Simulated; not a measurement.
# What PBEsol and r²SCAN cost for Ga16As15N

The system is a periodic cell of composition Ga16As15N. A run at the r²SCAN level (32 atoms, 6×6×6 k mesh) needed 2.6 min, on 8 threads of an Arm Neoverse V1.

Cell: 32 atoms, space group I-43m, edges of 9.670 Å, angles of 109.5°, 21.75 Å³ per atom. Single points with forces, stress and bands on a path, computed with an electronic-structure code. Settings: a 6×6×6 k mesh; no spin polarisation. Hardware for each run: 8 threads of an Arm Neoverse V1.

| Method | Basis | Gap (eV) | Pressure (GPa) | Largest force (eV/Å) | Wall time | Notes |
| --- | --- | --- | --- | --- | --- | --- |
| PBEsol | PAW, 420 eV | none | 0.0 | 0.005 | 98 s | also fields on a grid |
| r²SCAN | PAW, 500 eV | 0.51 | 0.3 | 0.069 | 2.6 min |  |

No cost ratio is given, since the runs differ in settings.

The r²SCAN run was launched with `dft run input.yaml --threads 8 --pin off --max-ram 22528MiB --backend cpu --events-out ev --progress --plain --runs-dir out`.

Times are wall-clock times, each measured once on a host shared with other jobs, which makes it rough. The times of the program are those of a development build of December 2026. Gaps are read on the k mesh, which can miss the band edges. The results hold for the settings shown, and need not be converged.
